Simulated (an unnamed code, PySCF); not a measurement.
# PO2: results and run times by method

PO2 has 3 atoms, and is taken here with a charge of +2 and with spin multiplicity 2.

Neighbour distances: P–O 1.41 Å. Single points, run with PySCF 2.14.0. Settings: unrestricted.

| Method | Basis | Energy (hartree) | Correlation energy (hartree) | Wall time | Hardware | Notes |
| --- | --- | --- | --- | --- | --- | --- |
| PBE | STO-6G (19 functions) | −488.47185 | – | 4.2 s | 1 thread, Arm Neoverse V2 |  |
| r²SCAN | STO-6G (19 functions) | −488.72272 | – | 11 s | 1 thread, Arm Neoverse V2 |  |
| HF | STO-3G (19 functions) | −483.51846 | – | 0.74 s | 1 thread, Arm Neoverse V1 |  |
| B3LYP | STO-6G (19 functions) | −488.75455 | – | 4.5 s | 1 thread, Arm Neoverse V2 |  |
| M06-2X | STO-6G (19 functions) | −488.66069 | – | 6.0 s | 1 thread, Arm Neoverse V2 |  |
| PBE0 | STO-6G (19 functions) | −488.49524 | – | 4.2 s | 1 thread, Arm Neoverse V2 |  |
| B2PLYP | STO-6G (19 functions) | −488.45939 | – | 4.2 s | 1 thread, Arm Neoverse V2 | 7 frozen orbitals |
| MP2 | STO-6G (19 functions) | −487.69919 | −0.13959 | 0.82 s | 1 thread, Arm Neoverse V2 | 7 frozen orbitals |
| CISD | STO-6G (19 functions) | −487.72891 | −0.16931 | 0.82 s | 1 thread, Arm Neoverse V2 | 7 frozen orbitals |
| CCSD(T) | STO-6G (19 functions) | −487.76132 | −0.20172 | 0.86 s | 1 thread, Arm Neoverse V2 | 7 frozen orbitals |
| CCSDT | STO-6G (19 functions) | −487.76407 | −0.20447 | 2.0 s | 1 thread, Arm Neoverse V2 | 7 frozen orbitals |

On like hardware and at like settings, r²SCAN/STO-6G took about 2.6 times as long as PBE/STO-6G, PBE0/STO-6G about as long and B2PLYP/STO-6G about as long. No ratio to PBE/STO-6G is drawn for some of the others, because of a very short run. ⟨S²⟩ of the unrestricted determinant reaches 1.19, against 0.75 for a pure spin state. CCSDT/STO-6G lies 2.75 millihartree below CCSD(T)/STO-6G. The T1 diagnostic reaches 0.065, so coupled cluster is less dependable here than usual.

The geometry is the same as above. Single points, run with the unnamed code. Settings: STO-3G (19 functions); unrestricted. Hardware for each run: 1 thread of an Arm Neoverse V1.

| Method | Energy (hartree) | Correlation energy (hartree) | Notes |
| --- | --- | --- | --- |
| PBE | −484.40030 | – |  |
| r²SCAN | −484.64597 | – |  |
| HF | −483.51846 | – |  |
| B3LYP | −484.68192 | – |  |
| B2PLYP | −484.39852 | – | 7 frozen orbitals |
| MP2 | −483.65973 | −0.14127 | 7 frozen orbitals |
| CCSD(T) | −483.72081 | −0.20235 | 7 frozen orbitals |
| full CI | −483.72497 | – | 7 frozen orbitals |

No ratio to PBE is drawn for the higher levels, because of different settings or searches for a lower state. ⟨S²⟩ of the unrestricted determinant reaches 1.18, against 0.75 for a pure spin state. MP2 gives 70 % of the correlation energy of CCSD(T). The T1 diagnostic reaches 0.064, so coupled cluster is less dependable here than usual.

The full CI/STO-3G run was launched with `dft run input.yaml --threads 1 --pin off --max-ram 2610MiB --events-out events.jsonl --progress --plain --runs-dir runs`.

Each time is the wall time of a single run on a host shared with other jobs, which makes it rough. Results belong to these settings; their convergence is not shown here.
